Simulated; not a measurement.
How long does CCSD(T) take for CuH2S?

CuH2S (SMILES S.[Cu+]) has 4 atoms, and is taken here with a charge of +1 and with spin multiplicity 1. A run at the CCSD(T)/def2-TZVPPD level (152 basis functions) needed 7.5 s, on 2 threads of an Arm Neoverse V2. Every run below took under ten seconds.

Neighbour distances: S–H 1.35 Å. No bond of normal length joins Cu and H2S, which come within 3.31 Å. Single points, run with an electronic-structure code. Settings: def2-TZVPPD (152 functions). Each run used 2 threads of an Arm Neoverse V2.

Method     Energy (hartree)  Correlation energy (hartree)  HOMO–LUMO gap (eV)  Wall time  Notes
PBE-D4     −2039.21905       –                             –                   1.4 s
r²SCAN-D4  −2039.58770       –                             –                   2.8 s
B3LYP-D4   −2039.71500       –                             –                   2.2 s
PBE0-D4    −2039.25888       –                             3.82                1.9 s
ωB97M-V    −2039.52645       –                             –                   6.0 s
CCSD(T)    −2038.05313       −0.63382                      –                   7.5 s      14 frozen orbitals

With matching settings and hardware, r²SCAN-D4 took about 2.1 times as long as PBE-D4, ωB97M-V about 4.5 times and CCSD(T) about 5.6 times.

The CCSD(T) run was launched with:
    dft run in.yaml --threads 2 --pin off --events-out ev --progress --plain --max-ram 5222MiB

Each time is the wall time of a single run on a host shared with other jobs, which makes it rough. The program was a development build of December 2026, and later builds may differ in speed. Unless noted, its times include a search for a lower state from other starts. The results hold for the settings shown, and need not be converged.
